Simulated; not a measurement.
# How long does r²SCAN take for C3H7BZn?

C3H7BZn has 12 atoms, and is taken here as neutral and with spin multiplicity 1. A run at the r²SCAN-D4/def2-SVP level (122 basis functions) took 2.6 s, on 2 threads of an Arm Neoverse V2. Every run below took under ten seconds.

Neighbour distances include: Zn–B 2.09 Å, C–C 1.33 to 1.49 Å, B–C 1.62 Å, C–H 1.08 to 1.09 Å. Single points, computed with an electronic-structure code. Each one ran with 2 threads of an Arm Neoverse V2.
- r²SCAN-D4 (def2-SVP, 122 functions; no search from other starts): 2.6 s; energy −1922.24189 hartree
- HF (STO-3G, 45 functions): 0.84 s; energy −1897.85407 hartree

No ratio is drawn from the two times, since the runs differ in settings.

The r²SCAN-D4/def2-SVP run was launched with `dft run input.yaml --threads 2 --pin off --max-ram 4350MiB --events-out events.jsonl --progress --plain --runs-dir runs`.

Times are wall-clock times, each measured once on a shared host, where other jobs can slow it. The times of the program are those of a development build of December 2026. Unless noted, its times include a search for a lower state from other starts. The results hold for the settings shown, and need not be converged.
